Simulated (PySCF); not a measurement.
# What B97-2 and PBE0 cost for C5HClF4O

C5HClF4O (SMILES O=C=C(C(F)=C(F)F)C(F)Cl) has 12 atoms, and is taken here as neutral and with spin multiplicity 1. A TDDFT calculation at the PBE0/def2-SVPD level (250 basis functions) took 58 s in PySCF, on 1 thread of an Arm Neoverse V2. Every run below took under a minute.

Neighbour distances include: C–Cl 1.80 Å, C–F 1.32 to 1.35 Å, C–O 1.15 Å, C–C 1.32 to 1.51 Å. TDDFT calculations with polarisability, computed with PySCF 2.14.0 (with in-house routines). Settings: density fitting.

| Method | Basis | Lowest singlet excitation (eV) | HOMO–LUMO gap (eV) | Wall time | Hardware | Notes |
| --- | --- | --- | --- | --- | --- | --- |
| B97-2 | def2-SVP (163 functions) | 2.93 | 4.38 | 25 s | 1 thread, Intel Xeon Platinum 8488C (Sapphire Rapids) | 1 singlet and 2 triplets; also fields on a grid |
| PBE0 | def2-SVPD (250 functions) | 2.94 | 4.68 | 58 s | 1 thread, Arm Neoverse V2 | 6 singlets and 2 triplets |

No ratio is drawn from the two times, since the runs differ in hardware and settings.

Each time is the wall time of a single run on a host shared with other jobs, which makes it rough. The results hold for the settings shown, and need not be converged.
